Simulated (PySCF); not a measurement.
The cost of calculations on CeNO2

CeNO2 has 4 atoms, and is taken here with a charge of +3 and with spin multiplicity 1. A run at the CAM-B3LYP level (72 basis functions) took 7.9 s in PySCF, on 2 threads of an AMD EPYC (Zen 3), building on an earlier run. Every run below took under ten seconds.

Neighbour distances: Ce–O 2.17 Å, Ce–N 2.68 Å, N–O 1.28 Å. Single points with forces, run with PySCF 2.14.0. Settings: Ce lcecp-2-SVP with ECP46, O def2-SVP, N def2-SVP (72 functions); density fitting; started from an earlier run. Each run used 2 threads of an AMD EPYC (Zen 3).

Method     Energy (hartree)  HOMO–LUMO gap (eV)  Wall time
BLYP       −241.96448        1.48                7.3 s
TPSS       −242.04530        1.70                9.7 s
HF         −240.51962        11.08               3.3 s
CAM-B3LYP  −241.86523        6.20                7.9 s

No ratio to BLYP is drawn for TPSS or CAM-B3LYP, because of a start from an earlier run.

The CAM-B3LYP run was launched with:
    OMP_NUM_THREADS=2 python run.py

Each time is the wall time of a single run on a shared host, where other jobs can slow it. Results belong to these settings; their convergence is not shown here.
